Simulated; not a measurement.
# CH2BMg: results and run times by method

CH2BMg has 5 atoms, and is taken here as neutral and with spin multiplicity 2. A run at the CCSD(T)/def2-TZVPP level (122 basis functions) needed 32 s, on 2 threads of an Arm Neoverse V2. Every run below took under a minute.

Neighbour distances include: Mg–C 2.14 Å, Mg–B 2.54 Å, B–C 1.33 Å, C–H 1.07 Å. Single points, computed with an electronic-structure code. Settings: def2-TZVPP (122 functions); unrestricted. Each run used 2 threads of an Arm Neoverse V2.
- PBE-D4: 1.9 s; energy −263.95914 hartree
- r²SCAN-D4: 4.7 s; energy −264.10922 hartree
- B3LYP-D4: 2.2 s; energy −264.21061 hartree
- PBE0-D4: 1.9 s; energy −263.98594 hartree
- ωB97M-V: 8.5 s; energy −264.13029 hartree
- CCSD(T) (3 frozen orbitals): 32 s; energy −263.75900 hartree, correlation energy −0.48305 hartree

No ratio to PBE-D4 is drawn for the higher levels, because of different settings or searches for a lower state.

The CCSD(T) run was launched with `dft run in.yaml --threads 2 --pin off --events-out ev --progress --plain --max-ram 4352MiB`.

Each time is the wall time of a single run on a shared host, where other jobs can slow it. The program was a development build of December 2026, and later builds may differ in speed. Unless noted, its times include a search for a lower state from other starts. The results hold for the settings shown, and need not be converged.
